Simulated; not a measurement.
# CH3ClSi2: results and run times by method

CH3ClSi2 (SMILES Cl[SiH]1C[Si]1) has 7 atoms, and is taken here as neutral and with spin multiplicity 1. A run at the r²SCAN-D4/def2-SVP level (83 basis functions) took 1.7 s, on 2 threads of an Arm Neoverse V2. Every run below took under ten seconds.

Neighbour distances include: Si–Cl 2.10 Å, Si–Si 2.29 Å, Si–C 1.93 to 1.96 Å, Si–H 1.46 Å. Single points, run with an electronic-structure code. Each run used 2 threads of an Arm Neoverse V2.

| Method | Basis | Energy (hartree) | Wall time | Notes |
| --- | --- | --- | --- | --- |
| r²SCAN-D4 | def2-SVP (83 functions) | −1078.58919 | 1.7 s | no search from other starts |
| HF | STO-3G (35 functions) | −1064.88860 | 0.14 s |  |

No ratio is drawn from the two times, since the runs differ in settings.

The r²SCAN-D4/def2-SVP run was launched with `dft run input.yaml --threads 2 --pin off --max-ram 4350MiB --events-out events.jsonl --progress --plain --runs-dir runs`.

Each time is the wall time of a single run on a host shared with other jobs, which makes it rough. The program was a development build of December 2026, and later builds may differ in speed. Unless noted, its times include a search for a lower state from other starts. Results belong to these settings; their convergence is not shown here.
